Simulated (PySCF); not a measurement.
# Timings for C2H5F3O3Si: BP86 and PBE0

C2H5F3O3Si (SMILES O[SiH2]OCOC(F)(F)F) has 14 atoms, and is taken here as neutral and with spin multiplicity 1. An NMR calculation at the PBE0/pcSseg-1 level (185 basis functions) finished in 59 s in PySCF, on 1 thread of an Intel Xeon at 2.5 GHz. Every run below took under five minutes.

Neighbour distances include: Si–O 1.62 to 1.64 Å, C–F 1.33 to 1.35 Å, C–O 1.32 to 1.43 Å, Si–H 1.45 to 1.46 Å. NMR calculations, computed with PySCF 2.14.0 (with in-house routines). Settings: density fitting.

| Method | Basis | Mean C shielding (ppm) | Mean H shielding (ppm) | HOMO–LUMO gap (eV) | Wall time | Hardware | Notes |
| --- | --- | --- | --- | --- | --- | --- | --- |
| BP86 | 6-31G (95 functions) | 87.4 | 27.88 | 6.98 | 22 s | 1 thread, Arm Neoverse N1 | continuum solvent, chloroform; also field gradients |
| PBE0 | pcSseg-1 (185 functions) | 76.0 | 27.13 | 9.37 | 59 s | 1 thread, Intel Xeon at 2.5 GHz |  |

No cost ratio is given, since the runs differ in hardware and settings.

Times are wall-clock times, each measured once on a host shared with other jobs, which makes it rough. The results hold for the settings shown, and need not be converged.
